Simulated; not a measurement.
# How long does CCSD(T) take for C2H7NSi?

C2H7NSi has 11 atoms, and is taken here with a charge of +1 and with spin multiplicity 2. A run at the CCSD(T)/def2-TZVPP level (233 basis functions) needed 6.5 s, on one NVIDIA H100 GPU and 2 threads of an AMD EPYC 7R13 (Zen 3). Every run below took under a minute.

Neighbour distances include: Si–N 1.73 Å, C–N 1.38 Å, C–C 1.33 Å, Si–H 1.48 to 1.49 Å. Single points, computed with an electronic-structure code. Settings: unrestricted.

| Method | Basis | Energy (hartree) | Correlation energy (hartree) | Wall time | Hardware | Notes |
| --- | --- | --- | --- | --- | --- | --- |
| PBE-D4 | def2-TZVPP (233 functions) | −424.09638 | – | 3.8 s | 2 threads, AMD EPYC 7R13 (Zen 3) |  |
| r²SCAN-D4 | def2-TZVPP (233 functions) | −424.31709 | – | 7.5 s | 2 threads, AMD EPYC 7R13 (Zen 3) |  |
| B3LYP-D4 | def2-TZVPP (233 functions) | −424.46229 | – | 7.0 s | 2 threads, AMD EPYC 7R13 (Zen 3) |  |
| PBE0-D4 | def2-TZVPP (233 functions) | −424.13873 | – | 6.0 s | 2 threads, AMD EPYC 7R13 (Zen 3) |  |
| ωB97M-V | def2-TZVPP (233 functions) | −424.32576 | – | 15 s | 2 threads, AMD EPYC 7R13 (Zen 3) |  |
| B2PLYP | def2-TZVPP (233 functions) | −424.17983 | – | 11 s | 2 threads, AMD EPYC 7R13 (Zen 3) | 8 frozen orbitals |
| MP2 | def2-QZVPP (451 functions) | −423.66225 | −0.65170 | 4.4 s | 1 × NVIDIA H100 + 2 threads, AMD EPYC 7R13 (Zen 3) | 8 frozen orbitals |
| CCSD(T) | def2-TZVPP (233 functions) | −423.68516 | −0.69023 | 6.5 s | 1 × NVIDIA H100 + 2 threads, AMD EPYC 7R13 (Zen 3) | 8 frozen orbitals |

No ratio to PBE-D4/def2-TZVPP is drawn for the higher levels, because of different hardware or settings or searches for a lower state.

The CCSD(T)/def2-TZVPP run was launched with `dft run in.yaml --threads 2 --pin off --events-out ev --progress --plain --max-ram 22528MiB --backend cuda --devices 0, --max-vram 18GiB`.

Each time is the wall time of a single run on a shared host, where other jobs can slow it. Other jobs may have used the GPU too. The program was a development build of December 2026, and later builds may differ in speed. Unless noted, its times include a search for a lower state from other starts. Results belong to these settings; their convergence is not shown here.
